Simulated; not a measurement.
# Timings for ScF2: PBE and r²SCAN

The system is a crystal of composition ScF2. A run at the r²SCAN level (3 atoms, 12×12×10 k mesh) took 12 s, on 1 thread of an Intel Xeon Platinum 8375C (Ice Lake). Every run below took under a minute.

Starting cell: 3 atoms, space group P-6m2, edges of 3.721, 3.721 and 4.071 Å, angles of 90°, 90° and 120°, 16.28 Å³ per atom. Relaxation of cell and atoms, run with an electronic-structure code. Settings: plane waves to 420 eV with PAW; a 12×12×10 k mesh; no spin polarisation. PBE took 22 s on 1 thread of an Intel Xeon Platinum 8375C (Ice Lake). Result: relaxed volume 16.28 Å³/atom, no gap.

Another cell: 3 atoms, space group P-6m2, edges of 3.722, 3.722 and 4.072 Å, angles of 90°, 90° and 120°, 16.28 Å³ per atom. Single point with forces and stress, run with an electronic-structure code. Settings: plane waves to 500 eV with PAW; a 12×12×10 k mesh; no spin polarisation. r²SCAN took 12 s on 1 thread of an Intel Xeon Platinum 8375C (Ice Lake). Result: no gap, pressure −2.4 GPa.

The r²SCAN run was launched with `dft run input.yaml --threads 1 --pin off --max-ram 2560MiB --backend cpu --events-out ev --progress --plain --runs-dir out`.

Times are wall-clock times, each measured once on a host shared with other jobs, which makes it rough. The times of the program are those of a development build of December 2026. Results belong to these settings; their convergence is not shown here.
